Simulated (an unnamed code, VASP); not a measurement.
# Mg2TiTe4 at 2 levels of theory: results, times and hardware

The system is a crystal of composition Mg2TiTe4. A relaxation of cell and atoms at the r²SCAN+rVV10 level (7 atoms, 6×6×6 k mesh) needed 1.8 h in VASP, with 4 MPI ranks on an Intel Xeon 6975P-C (Granite Rapids).

Starting cell: 7 atoms, space group I-42m, edges of 7.418 Å, angles of 129.6°, 129.6° and 74°, 33.75 Å³ per atom. Relaxation of cell and atoms, run with VASP 6.6.1. Settings: plane waves to 660 eV with PAW (Mg, Te, Ti_sv); a 6×6×6 k mesh; no spin polarisation. r²SCAN+rVV10 took 1.8 h with 4 MPI ranks on an Intel Xeon 6975P-C (Granite Rapids). Result: relaxed volume 34.55 Å³/atom, gap 1.21 eV.

The time of r²SCAN+rVV10 includes a first relaxation with PBE, which took 22 min.

Starting cell: 7 atoms, space group I-42m, edges of 7.405 Å, angles of 132.9°, 132.9° and 68.8°, 30.56 Å³ per atom. Relaxation of cell and atoms, run with the unnamed code. Settings: plane waves to 420 eV with PAW; a 6×6×6 k mesh; no spin polarisation. PBEsol result: relaxed volume 33.75 Å³/atom, gap 0.90 eV.

Each step of the r²SCAN+rVV10 run was launched with `mpirun -np 4 vasp_std > vasp.out`.

Each time is the wall time of a single run on a shared host, where other jobs can slow it. The unnamed code was a development build of December 2026. Gaps are read on the k mesh, which can miss the band edges. The results hold for the settings shown, and need not be converged.
